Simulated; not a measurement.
Timings for Na2Te: PBE, RPA@PBE and more

Na2Te has 3 atoms, and is taken here with a charge of +1 and with spin multiplicity 4, which need not be its ground state. A run at the RPA@PBE/def2-TZVP level (114 basis functions) finished in 2.6 s, on 4 threads of an Arm Neoverse V2, building on an earlier run.

Neighbour distances: Na–Te 3.61 Å. Single points, computed with an electronic-structure code. Settings: def2-TZVP (114 functions); unrestricted; no search from other starts; core potential; started from an earlier run. Each one ran with 4 threads of an Arm Neoverse V2.

Method      Energy (hartree)  Correlation energy (hartree)  Wall time  Notes
PBE-D4      −592.14820        –                             1.6 s
B97M-V      −592.29771        –                             5.5 s
r²SCAN-D4   −592.42690        –                             3.9 s
HSE06-D4    −592.18469        –                             2.3 s
r²SCANh-D4  −592.41069        –                             7.0 s
ωB97M-V     −592.31479        –                             16 s
B2PLYP      −592.06581        –                             2.6 s      6 frozen orbitals
MP2         −591.28725        −0.74294                      1.1 s      6 frozen orbitals
RPA@PBE     −591.56517        −1.03973                      2.6 s      6 frozen orbitals

No ratio to PBE-D4 is drawn for the higher levels, because of a start from an earlier run.

The RPA@PBE run was launched with:
    dft run in.yaml --threads 4 --pin off --events-out ev --progress --plain --max-ram 3916MiB

Each time is the wall time of a single run on a host shared with other jobs, which makes it rough. The times of the program are those of a development build of December 2026. Results belong to these settings; their convergence is not shown here.
